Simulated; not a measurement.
# Timings for C3H11NSn: PBE, PBE0 and more

C3H11NSn has 16 atoms, and is taken here as neutral and with spin multiplicity 3, which need not be its ground state. A run at the PBE0-D4/def2-TZVP level (240 basis functions) took 19 s, on 4 threads of an Intel Xeon at 2.5 GHz.

Neighbour distances include: Sn–N 2.05 Å, C–N 1.45 Å, C–C 1.53 Å, Sn–H 1.71 to 1.73 Å. Single points, run with an electronic-structure code. Settings: def2-TZVP (240 functions); unrestricted; no search from other starts; core potential. Hardware for each run: 4 threads of an Intel Xeon at 2.5 GHz.
- PBE-D4 (started from an earlier run): 11 s; energy −389.62544 hartree
- r²SCAN-D4 (started from an earlier run): 18 s; energy −389.83619 hartree
- PBE0-D4: 19 s; energy −389.65806 hartree

No ratio to PBE-D4 is drawn for r²SCAN-D4 or PBE0-D4, because of different settings or a start from an earlier run.

The PBE0-D4 run was launched with `dft run in.yaml --threads 4 --pin off --events-out ev --progress --plain --max-ram 4787MiB`.

Each time is the wall time of a single run on a host shared with other jobs, which makes it rough. The program was a development build of December 2026, and later builds may differ in speed. Results belong to these settings; their convergence is not shown here.
